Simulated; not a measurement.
# Timings for C2H4AlClO: ωB97X-V and BHLYP

C2H4AlClO (SMILES C[C]1(Cl)[O][AlH]1) has 9 atoms, and is taken here as neutral and with spin multiplicity 3, which need not be its ground state. A run at the BHLYP-D4/cc-pVTZ level (214 basis functions) needed 18 s, on 4 threads of an Arm Neoverse V1. Every run below took under a minute.

Neighbour distances include: C–Cl 1.82 Å, Al–O 1.72 Å, Al–C 1.89 Å, C–O 1.44 Å. Single points, computed with an electronic-structure code. Each one ran with 4 threads of an Arm Neoverse V1.
- BHLYP-D4 (cc-pVTZ, 214 functions; unrestricted; also forces): 18 s; energy −856.33364 hartree, dipole 1.79 D
- ωB97X-V (pcseg-2, 214 functions; restricted open-shell; density fitting): 21 s; energy −856.25719 hartree

No ratio is drawn from the two times, since the runs differ in settings.

The BHLYP-D4/cc-pVTZ run was launched with `dft run in.yaml --threads 4 --pin off --events-out ev --progress --plain --max-ram 10444MiB`.

Each time is the wall time of a single run on a host shared with other jobs, which makes it rough. The times of the program are those of a development build of December 2026. Unless noted, its times include a search for a lower state from other starts. Results belong to these settings; their convergence is not shown here.
